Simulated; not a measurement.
How long does CCSD(T) take for C2H3NSi?

C2H3NSi has 7 atoms, and is taken here as neutral and with spin multiplicity 1. A run at the CCSD(T)/def2-TZVPP level (177 basis functions) needed 38 s, on 2 threads of an Arm Neoverse V1.

Neighbour distances include: Si–C 1.93 Å, C–N 1.15 Å, C–C 1.44 Å, Si–H 1.53 Å. Single points, computed with an electronic-structure code. Settings: def2-TZVPP (177 functions). Each run used 2 threads of an Arm Neoverse V1.

Method     Energy (hartree)  Correlation energy (hartree)  HOMO–LUMO gap (eV)  Wall time  Notes
PBE-D4     −421.92617        –                             –                   2.0 s
r²SCAN-D4  −422.12635        –                             –                   3.8 s
B3LYP-D4   −422.27033        –                             –                   2.8 s
PBE0-D4    −421.95578        –                             3.91                2.7 s
ωB97M-V    −422.17249        –                             –                   8.5 s
CCSD(T)    −421.51657        −0.66326                      –                   38 s       8 frozen orbitals

With matching settings and hardware, r²SCAN-D4 took about 1.9 times as long as PBE-D4, ωB97M-V about 4.3 times and CCSD(T) about 19 times.

The CCSD(T) run was launched with:
    dft run in.yaml --threads 2 --pin off --events-out ev --progress --plain --max-ram 4352MiB

Each time is the wall time of a single run on a shared host, where other jobs can slow it. The times of the program are those of a development build of December 2026. Unless noted, its times include a search for a lower state from other starts. The results hold for the settings shown, and need not be converged.
